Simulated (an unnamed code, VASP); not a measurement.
# PbIF: results and run times by method

The system is a crystal of composition PbIF. A relaxation of cell and atoms at the r²SCAN+rVV10 level (6 atoms, 6×6×4 k mesh) needed 2.4 min in the unnamed code, on 2 threads of an Intel Xeon Platinum 8488C (Sapphire Rapids).

Starting cell: 6 atoms, space group Pmmn, edges of 4.312, 4.694 and 9.656 Å, angles of 90°, 32.57 Å³ per atom. Relaxation of cell and atoms, computed with the unnamed code. Settings: plane waves to 500 eV with PAW; a 6×6×4 k mesh; no spin polarisation. r²SCAN+rVV10 took 2.4 min on 2 threads of an Intel Xeon Platinum 8488C (Sapphire Rapids). Result: relaxed volume 32.49 Å³/atom, gap 2.73 eV.

Starting cell: 6 atoms, space group Pmmn, edges of 3.830, 4.642 and 9.547 Å, angles of 90°, 28.29 Å³ per atom. Relaxation of cell and atoms, computed with VASP 6.6.1. Settings: plane waves to 600 eV with PAW (F, I, Pb_d); a 6×4×2 k mesh; no spin polarisation; PBEsol with 1 MPI rank on an Intel Xeon. Result: relaxed volume 32.30 Å³/atom, gap 2.43 eV.

The r²SCAN+rVV10 run was launched with `dft run input.yaml --threads 2 --pin off --max-ram 2211MiB --backend cpu --events-out ev --progress --plain --runs-dir out`.

Times are wall-clock times, each measured once on a shared host, where other jobs can slow it. The unnamed code was a development build of December 2026, and later builds may differ in speed. Gaps are read on the k mesh, which can miss the band edges. The results hold for the settings shown, and need not be converged.
